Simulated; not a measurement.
# HTeS2: results and run times by method

HTeS2 (SMILES SS[Te]) has 4 atoms, and is taken here as neutral and with spin multiplicity 2. A geometry optimisation at the PBE0/def2-SVP level (67 basis functions) needed 59 s, on 1 thread of an Arm Neoverse V1.

Neighbour distances at the start: Te–S 2.33 Å, S–S 2.07 Å, S–H 1.33 Å. Geometry optimisations, computed with an electronic-structure code. Settings: def2-SVP (67 functions); unrestricted; core potential.
- HF: 18 s on 1 thread of an Arm Neoverse V2; energy −1062.38915 hartree, dipole 1.54 D
- PBE0: 59 s on 1 thread of an Arm Neoverse V1; energy −1064.48288 hartree, dipole 1.26 D

No ratio is drawn from the two times, since the runs differ in hardware and settings.

The PBE0 run was launched with `dft run input.yaml --threads 1 --pin off --max-ram 2048MiB --backend cpu --events-out ev --progress --plain --runs-dir out`.

Times are wall-clock times, each measured once on a host shared with other jobs, which makes it rough. The times of the program are those of a development build of December 2026. Unless noted, its times include a search for a lower state from other starts. Results belong to these settings; their convergence is not shown here.
